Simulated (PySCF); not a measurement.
# LaBr2 at 2 levels of theory: results, times and hardware

LaBr2 has 3 atoms, and is taken here with a charge of +1 and with spin multiplicity 1. A run at the B3LYP level (97 basis functions) finished in 3.9 s in PySCF, on 2 threads of an Arm Neoverse V2, building on an earlier run.

Neighbour distances: La–Br 2.65 Å. Single points with forces, run with PySCF 2.14.0. Settings: La lcecp-1-SVP with ECP46, Br def2-SVP (97 functions); density fitting; started from an earlier run. Hardware for each run: 2 threads of an Arm Neoverse V2.

| Method | Energy (hartree) | HOMO–LUMO gap (eV) | Wall time |
| --- | --- | --- | --- |
| revPBE | −5178.79000 | 3.35 | 4.1 s |
| B3LYP | −5179.25193 | 4.58 | 3.9 s |

No cost ratio is given, because of a start from an earlier run.

The B3LYP run was launched with `OMP_NUM_THREADS=2 python run.py`.

Each time is the wall time of a single run on a host shared with other jobs, which makes it rough. Results belong to these settings; their convergence is not shown here.
